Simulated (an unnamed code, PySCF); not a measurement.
# C14H8O2: results and run times by method

C14H8O2 (SMILES O=C1C(=O)c2ccccc2-c2ccccc21) has 24 atoms, and is taken here as neutral and with spin multiplicity 1. A run at the MP2/def2-SVP level (264 basis functions) took 13 s in the unnamed code, on 4 threads of an Arm Neoverse V2, building on an earlier run.

Neighbour distances: C–O 1.22 Å, C–C 1.40 to 1.55 Å, C–H 1.10 Å. Single points, computed with the unnamed code. Settings: no search from other starts. Hardware for each run: 4 threads of an Arm Neoverse V2.

| Method | Basis | Energy (hartree) | Correlation energy (hartree) | HOMO–LUMO gap (eV) | Dipole (D) | Wall time | Notes |
| --- | --- | --- | --- | --- | --- | --- | --- |
| PBE-D4 | def2-TZVP (544 functions) | −688.21393 | – | 1.56 | – | 16 s | started from an earlier run |
| r²SCAN-D4 | def2-TZVP (544 functions) | −688.64493 | – | 1.89 | 6.33 | 32 s | started from an earlier run; also forces |
| HF | 6-31G (160 functions) | −684.27862 | – | 9.00 | – | 3.1 s |  |
| B3LYP-D4 | 6-31G (160 functions) | −688.63421 | – | 3.56 | – | 4.9 s |  |
| PBE0-D4 | def2-TZVP (544 functions) | −688.23731 | – | 3.83 | 6.29 | 56 s | started from an earlier run; also forces |
| ωB97M-V | def2-mTZVPP (354 functions) | −688.74808 | – | – | – | 27 s |  |
| MP2 | def2-SVP (264 functions) | −686.18011 | −2.15001 | – | – | 13 s | 16 frozen orbitals; started from an earlier run |

At the same numerical settings on the same kind of machine, B3LYP-D4/6-31G took about 1.6 times as long as HF/6-31G. No ratio to HF/6-31G is drawn for PBE0-D4/def2-TZVP, ωB97M-V/def2-mTZVPP or MP2/def2-SVP, since the runs differ in settings.

Another geometry was used too. Neighbour distances: C–O 1.21 Å, C–C 1.38 to 1.53 Å, C–H 1.08 Å. NMR calculations, run with PySCF 2.14.0 (with in-house routines). Settings: density fitting.

| Method | Basis | Mean C shielding (ppm) | Mean H shielding (ppm) | HOMO–LUMO gap (eV) |
| --- | --- | --- | --- | --- |
| KT3 | pcSseg-1 (312 functions) | 53.9 | 24.01 | 1.84 |
| PBE0 | cc-pVDZ (264 functions) | 60.6 | 23.78 | 3.99 |

The MP2/def2-SVP run was launched with `dft run in.yaml --threads 4 --pin off --events-out ev --progress --plain --max-ram 6963MiB`.

Each time is the wall time of a single run on a host shared with other jobs, which makes it rough. The times of the unnamed code are those of a development build of December 2026. The results hold for the settings shown, and need not be converged.
